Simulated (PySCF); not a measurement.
# C6H8O4: results and run times by method

C6H8O4 (SMILES CC=CC(OC=O)C(=O)O) has 18 atoms, and is taken here as neutral and with spin multiplicity 1. A run at the B3LYP/def2-SVP level (180 basis functions) finished in 13 s in PySCF, on 1 thread of an Arm Neoverse V2.

Neighbour distances: C–O 1.20 to 1.43 Å, C–C 1.32 to 1.53 Å, O–H 0.97 Å, C–H 1.08 to 1.10 Å. NMR calculation with field gradients, run with PySCF 2.14.0 (with in-house routines). Settings: pcSseg-1 (210 functions); density fitting; continuum solvent, dimethylsulfoxide. mPW1PW91 took 32 s on 1 thread of an Arm Neoverse V2. Result: mean C shielding 67.6 ppm, mean H shielding 26.67 ppm, HOMO–LUMO gap 7.07 eV.

The geometry is the same as above. Single point, computed with PySCF 2.14.0 (with in-house routines). Settings: def2-SVP (180 functions); density fitting; continuum solvent, dimethylsulfoxide. B3LYP took 13 s on 1 thread of an Arm Neoverse V2. Result: energy −533.96137 hartree, HOMO–LUMO gap 6.66 eV, dipole 3.50 D.

Each time is the wall time of a single run on a shared host, where other jobs can slow it. The results hold for the settings shown, and need not be converged.
